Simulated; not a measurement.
The cost of calculations on CaSi7O16

The system is a supercell of composition CaSi7O16. A run at the B3LYP level (24 atoms, 1×1×1 shifted k mesh) took 44 s, on 8 threads of an Arm Neoverse V2, building on an earlier run. Every run below took under a minute.

Cell: 24 atoms, edges of 8.726, 8.726 and 7.186 Å, angles of 65.7°, 65.7° and 48.6°, 15.27 Å³ per atom. Single points with forces, computed with an electronic-structure code. Settings: a 1×1×1 shifted k mesh; no spin polarisation. Each run used 8 threads of an Arm Neoverse V2.

Method  Basis                         Gap (eV)  Largest force (eV/Å)  Wall time
LDA     PAW (an earlier set), 420 eV  0.03      0.537                 3.9 s
PBE     PAW (an earlier set), 550 eV  0.03      0.030                 6.3 s
r²SCAN  PAW (an earlier set), 500 eV  0.03      0.496                 17 s

No ratio to PBE is drawn for r²SCAN, since the runs differ in settings.

Cell: 24 atoms, edges of 8.726, 8.726 and 7.186 Å, angles of 65.7°, 65.7° and 48.6°, 15.27 Å³ per atom. Its atoms' positions may differ from those above. Single points with forces, computed with an electronic-structure code. Settings: plane waves to 420 eV with PAW (an earlier set); a 1×1×1 shifted k mesh; spin-polarised; total moment held. Hardware for each run: 8 threads of an Arm Neoverse V2.

Method  Gap (eV)  Largest force (eV/Å)  Net moment (μB)  Wall time  Notes
PBE     0.15      14.846                2.00             4.1 s
B3LYP   1.72      15.172                2.00             44 s       started from an earlier run

No ratio is drawn from the two times, since the runs differ in settings. From PBE to B3LYP the gap goes from 0.15 to 1.72 eV. At one k point in this cell, the results of B3LYP may be off. The forces show that the atoms are well away from equilibrium.

The B3LYP run was launched with:
    dft run input.yaml --threads 8 --pin off --max-ram 19783MiB --backend cpu --events-out ev --progress --plain --runs-dir out

Each time is the wall time of a single run on a host shared with other jobs, which makes it rough. The times of the program are those of a development build of December 2026. With spin, its times can include a search for a lower state. Gaps lie between the cell's highest filled and lowest empty level on the k mesh. The 1×1×1 mesh is coarse, and a denser one would cost more. Results belong to these settings; their convergence is not shown here.
